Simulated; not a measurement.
# How long does CCSDT(Q) take for GaNH3?

GaNH3 has 5 atoms, and is taken here as neutral and with spin multiplicity 2. A run at the CCSDT(Q)/cc-pVTZ level (115 basis functions) needed 45 s, on one NVIDIA H100 GPU and 2 threads of an AMD EPYC 7R13 (Zen 3). Every run below took under a minute.

Neighbour distances: Ga–N 1.79 Å, Ga–H 1.56 Å, N–H 1.01 Å. Single points, computed with an electronic-structure code. Settings: cc-pVTZ (115 functions); unrestricted.

| Method | Energy (hartree) | Correlation energy (hartree) | Wall time | Hardware | Notes |
| --- | --- | --- | --- | --- | --- |
| PBE | −1981.01439 | – | 9.5 s | 1 × NVIDIA H100 + 2 threads, AMD EPYC 7R13 (Zen 3) |  |
| r²SCAN | −1981.34131 | – | 8.5 s | 1 × NVIDIA H100 + 2 threads, AMD EPYC 7R13 (Zen 3) |  |
| HF | −1979.44429 | – | 6.5 s | 1 thread, AMD EPYC 7R13 (Zen 3) |  |
| B3LYP | −1981.43673 | – | 9.5 s | 1 × NVIDIA H100 + 2 threads, AMD EPYC 7R13 (Zen 3) |  |
| PBE0 | −1981.05966 | – | 16 s | 1 × NVIDIA H100 + 2 threads, AMD EPYC 7R13 (Zen 3) |  |
| ωB97M-V | −1981.24602 | – | 14 s | 1 × NVIDIA H100 + 2 threads, AMD EPYC 7R13 (Zen 3) |  |
| B2PLYP | −1980.91996 | – | 10 s | 1 × NVIDIA H100 + 2 threads, AMD EPYC 7R13 (Zen 3) | 15 frozen orbitals |
| RPA@PBE | −1979.88100 | −0.48377 | 14 s | 1 × NVIDIA H100 + 2 threads, AMD EPYC 7R13 (Zen 3) | 15 frozen orbitals |
| CCSD(T) | −1979.73739 | −0.29308 | 4.7 s | 1 × NVIDIA H100 + 2 threads, AMD EPYC 7R13 (Zen 3) | 15 frozen orbitals |
| CCSDT(Q) | −1979.73887 | −0.29455 | 45 s | 1 × NVIDIA H100 + 2 threads, AMD EPYC 7R13 (Zen 3) | 15 frozen orbitals |

No ratio to PBE is drawn for the higher levels, because of searches for a lower state. CCSDT(Q) lies 1.48 millihartree below CCSD(T).

Another geometry was used too. Neighbour distances: Ga–N 1.80 Å, Ga–H 1.56 to 1.58 Å, N–H 0.95 Å. The geometry need not be a minimum. Single points, computed with an electronic-structure code. Each run used 1 thread of an Arm Neoverse V1.

| Method | Basis | Energy (hartree) | Correlation energy (hartree) | Wall time | Notes |
| --- | --- | --- | --- | --- | --- |
| PBE | cc-pVDZ (56 functions) | −1980.91790 | – | 2.6 s | unrestricted |
| MP2 | cc-pVDZ (56 functions) | −1979.57251 | −0.22259 | 6.0 s | 10 frozen orbitals; unrestricted; also forces |
| SC-NEVPT2(7,6) | 6-31G (44 functions) | −1979.15550 | – | 1.3 s | frozen core; restricted open-shell; no search from other starts |

No ratio to PBE/cc-pVDZ is drawn for MP2/cc-pVDZ or SC-NEVPT2(7,6)/6-31G, since the runs differ in settings.

The CCSDT(Q)/cc-pVTZ run was launched with `dft run in.yaml --threads 2 --pin off --events-out ev --progress --plain --max-ram 24576MiB --backend cuda --devices 0, --max-vram 18GiB`.

Each time is the wall time of a single run on a shared host, where other jobs can slow it. Other jobs may have used the GPU too. The times of the program are those of a development build of December 2026. Unless noted, its times include a search for a lower state from other starts. Results belong to these settings; their convergence is not shown here.
